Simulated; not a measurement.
# The cost of calculations on Ag32I31

The system is a supercell of composition Ag32I31 with a charge of +1 per cell. A run at the HSE06 level (63 atoms, 1×1×1 shifted k mesh) needed 84 s, on one NVIDIA H100 GPU and 11 threads of an AMD EPYC 7R13 (Zen 3). Every run below took under five minutes.

Cell: 63 atoms, edges of 12.902 Å, angles of 90°, 34.09 Å³ per atom. Single point with forces, populations and analysis of states, run with an electronic-structure code. Settings: plane waves to 420 eV with PAW; a 1×1×1 shifted k mesh; no spin polarisation; symmetry off. HSE06 took 84 s on one NVIDIA H100 GPU and 11 threads of an AMD EPYC 7R13 (Zen 3). Result: gap 3.16 eV, largest force 0.091 eV/Å.

Starting cell: 63 atoms, edges of 12.902 Å, angles of 90°, 34.09 Å³ per atom. Its atoms' positions may differ from those above. Relaxation of the atoms, run with an electronic-structure code. Further output: populations and fields on a grid. Settings: plane waves to 420 eV with PAW; a 1×1×1 shifted k mesh; no spin polarisation; symmetry off. PBEsol took 17 s on one NVIDIA H100 GPU and 11 threads of an AMD EPYC 7R13 (Zen 3). Result: gap 1.93 eV.

The HSE06 run was launched with `dft run in.yaml --threads 11 --pin off --max-ram 161500MiB --runs-dir r --events-out ev --progress --plain --backend cuda --devices 0, --max-vram 75GiB`.

Times are wall-clock times, each measured once on a host shared with other jobs, which makes it rough. Other jobs may have used the GPU too. The program was a development build of December 2026, and later builds may differ in speed. Gaps lie between the cell's highest filled and lowest empty level on the k mesh. The results hold for the settings shown, and need not be converged.
